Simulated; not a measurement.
How long does CCSD(T) take for B7N?

B7N has 8 atoms, and is taken here as neutral and with spin multiplicity 1. A run at the CCSD(T)/def2-TZVPP level (248 basis functions) finished in 3.8 min, on 4 threads of an Intel Xeon Platinum 8259CL (Cascade Lake), building on an earlier run. Every run below took under five minutes.

Neighbour distances: B–N 1.33 Å, B–B 1.52 to 1.59 Å. Single points, computed with an electronic-structure code. Settings: no search from other starts; started from an earlier run. Hardware for each run: 4 threads of an Intel Xeon Platinum 8259CL (Cascade Lake).

Method     Basis                       Energy (hartree)  Correlation energy (hartree)  HOMO–LUMO gap (eV)  Dipole (D)  Wall time  Notes
PBE-D4     def2-TZVP (248 functions)   −228.19748        –                             0.34                0.87        3.1 s      also forces
B97M-V     def2-TZVP (248 functions)   −228.61010        –                             0.64                –           7.5 s
r²SCAN-D4  def2-TZVP (248 functions)   −228.37516        –                             0.57                –           3.5 s
PBE0-D4    def2-TZVP (248 functions)   −228.20232        –                             1.86                –           4.3 s
ωB97M-V    def2-TZVP (248 functions)   −228.41181        –                             5.49                –           22 s
CCSD(T)    def2-TZVPP (248 functions)  −227.91376        −0.91504                      –                   –           3.8 min    8 frozen orbitals

No ratio to PBE-D4/def2-TZVP is drawn for the higher levels, since the runs differ in settings.

The CCSD(T)/def2-TZVPP run was launched with:
    dft run in.yaml --threads 4 --pin off --events-out ev --progress --plain --max-ram 4787MiB

Each time is the wall time of a single run on a host shared with other jobs, which makes it rough. The program was a development build of December 2026, and later builds may differ in speed. The results hold for the settings shown, and need not be converged.
